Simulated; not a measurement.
# The cost of calculations on C5H5ClF2O

C5H5ClF2O (SMILES FC1=C(Cl)C(F)CCO1) has 14 atoms, and is taken here as neutral and with spin multiplicity 1. A run at the CCSD(T)/def2-SVP level (155 basis functions) needed 50 s, on 4 threads of an Arm Neoverse V2.

Neighbour distances include: C–Cl 1.74 Å, C–F 1.32 to 1.40 Å, C–O 1.33 to 1.44 Å, C–C 1.35 to 1.53 Å. Single points, computed with an electronic-structure code. Each one ran with 4 threads of an Arm Neoverse V2.

| Method | Basis | Energy (hartree) | Correlation energy (hartree) | Wall time | Notes |
| --- | --- | --- | --- | --- | --- |
| MP2 | def2-TZVPP (360 functions) | −927.37978 | −1.71925 | 11 s | 13 frozen orbitals |
| CCSD(T) | def2-SVP (155 functions) | −926.38564 | −1.43971 | 50 s | 13 frozen orbitals |

No cost ratio is given, since the runs differ in settings.

Another geometry was used too. Neighbour distances include: C–Cl 1.73 Å, C–F 1.33 to 1.38 Å, C–O 1.34 to 1.42 Å, C–C 1.33 to 1.53 Å. Single point, run with an electronic-structure code. Settings: def2-SVP (155 functions); no search from other starts. r²SCAN-D4 took 1.8 s on 4 threads of an Arm Neoverse V2. Result: energy −927.86110 hartree.

The CCSD(T)/def2-SVP run was launched with `dft run input.yaml --threads 4 --pin off --max-ram 7830MiB --events-out events.jsonl --progress --plain --runs-dir runs`.

Each time is the wall time of a single run on a host shared with other jobs, which makes it rough. The program was a development build of December 2026, and later builds may differ in speed. Unless noted, its times include a search for a lower state from other starts. Results belong to these settings; their convergence is not shown here.
